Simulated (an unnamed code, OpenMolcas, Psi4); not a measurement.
# CH5BN at 14 levels of theory: results, times and hardware

CH5BN (SMILES B[N]C) has 8 atoms, and is taken here as neutral and with spin multiplicity 4, which need not be its ground state. A run at the CCSD(T)/def2-SVPD level (100 basis functions) needed 2.3 min in the unnamed code, on 1 thread of an Arm Neoverse N1.

Neighbour distances: C–N 1.39 Å, B–N 1.33 Å, C–H 1.10 Å, B–H 1.20 to 1.21 Å. Single points, run with the unnamed code. Settings: def2-SVPD (100 functions); unrestricted. Each one ran with 1 thread of an Arm Neoverse N1.

| Method | Energy (hartree) | Correlation energy (hartree) | Wall time | Notes |
| --- | --- | --- | --- | --- |
| BLYP | −120.33262 | – | 22 s |  |
| PBE | −120.22380 | – | 18 s |  |
| r²SCAN | −120.31930 | – | 29 s |  |
| HF | −119.61418 | – | 6.6 s |  |
| B3LYP | −120.39680 | – | 19 s |  |
| PBE0 | −120.23852 | – | 20 s |  |
| ωB97M-V | −120.30541 | – | 2.4 min |  |
| B2PLYP | −120.24365 | – | 21 s | 3 frozen orbitals |
| MP2 | −119.96762 | −0.35344 | 7.2 s | 3 frozen orbitals |
| RPA@PBE | −120.24121 | −0.67181 | 35 s | 3 frozen orbitals |
| CCSD(T) | −120.03357 | −0.41939 | 2.3 min | 3 frozen orbitals |

No ratio to PBE is drawn for the higher levels, because of different settings or searches for a lower state. MP2 gives 84 % of the correlation energy of CCSD(T).

The geometry is the same as above. Single points, run with Psi4 1.11. Settings: def2-SVPD (100 functions); unrestricted.

| Method | Energy (hartree) | Correlation energy (hartree) | Dipole (D) | Notes |
| --- | --- | --- | --- | --- |
| PBE | −120.22380 | – | 4.76 | also forces |
| r²SCAN | −120.31931 | – | 5.00 | also forces |
| HF | −119.61418 | – | 6.20 | also forces |
| B3LYP | −120.39680 | – | 4.98 | also forces |
| DSD-PBEP86 | −120.10621 | – | – | 3 frozen orbitals; density fitting for correlation |
| MP2 | −119.96762 | −0.35344 | – | 3 frozen orbitals |
| MP3 | −120.00914 | −0.39496 | – | 3 frozen orbitals |
| CCSD | −120.02101 | −0.40682 | – | 3 frozen orbitals |

No ratio to PBE is drawn for the higher levels, since the runs differ in hardware and settings. MP2 gives 87 % of the correlation energy of CCSD.

The geometry is the same as above. Single points, computed with OpenMolcas 26.06. Settings: def2-SVPD (100 functions); unrestricted. Each run used 1 thread of an Intel Xeon Platinum 8259CL (Cascade Lake).

| Method | Energy (hartree) | Dipole (D) |
| --- | --- | --- |
| PBE | −120.22380 | 4.76 |
| r²SCAN | −120.31930 | 5.00 |
| HF | −119.61418 | 6.20 |
| PBE0 | −120.23852 | 5.06 |

The CCSD(T) run was launched with `dft run molecule.yaml --threads 1 --pin off --max-ram 3480MiB --events-out events.jsonl --progress --plain --runs-dir runs`.

Times are wall-clock times, each measured once on a shared host, where other jobs can slow it. The unnamed code was a development build of December 2026, and later builds may differ in speed. Unless noted, its times include a search for a lower state from other starts. Results belong to these settings; their convergence is not shown here.
